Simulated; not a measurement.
# How long does PBE-QIDH take for Al8P8H22?

Al8P8H22 has 38 atoms, and is taken here as neutral and with spin multiplicity 1. A run at the PBE-QIDH/cc-pVDZ level (398 basis functions) finished in 15 s, on one NVIDIA H100 GPU and 2 threads of an AMD EPYC 7R13 (Zen 3).

Neighbour distances: Al–P 2.38 to 2.47 Å, P–H 1.42 Å, Al–H 1.59 to 1.60 Å. Single points, computed with an electronic-structure code. Settings: no search from other starts. Each run used one NVIDIA H100 GPU and 2 threads of an AMD EPYC 7R13 (Zen 3).
- PBE-D4 (def2-TZVP, 724 functions; density fitting; started from an earlier run; also forces): 7.0 s; energy −4681.73207 hartree, HOMO–LUMO gap 4.02 eV, dipole 0.20 D
- r²SCAN-D4 (def2-TZVP, 724 functions; density fitting; started from an earlier run): 6.5 s; energy −4683.66934 hartree, HOMO–LUMO gap 4.40 eV
- PBE0-D4 (def2-TZVP, 724 functions; density fitting; started from an earlier run; also forces): 8.0 s; energy −4682.18592 hartree, HOMO–LUMO gap 5.76 eV, dipole 0.18 D
- PBE-QIDH (cc-pVDZ, 398 functions; 80 frozen orbitals; also forces): 15 s; energy −4680.44904 hartree

No ratio to PBE-D4/def2-TZVP is drawn for r²SCAN-D4/def2-TZVP, PBE0-D4/def2-TZVP or PBE-QIDH/cc-pVDZ, because of different settings or a start from an earlier run.

The PBE-QIDH/cc-pVDZ run was launched with `dft run in.yaml --threads 2 --pin off --events-out ev --progress --plain --max-ram 32768MiB --backend cuda --devices 0, --max-vram 18GiB`.

Each time is the wall time of a single run on a shared host, where other jobs can slow it. Other jobs may have used the GPU too. The times of the program are those of a development build of December 2026. The results hold for the settings shown, and need not be converged.
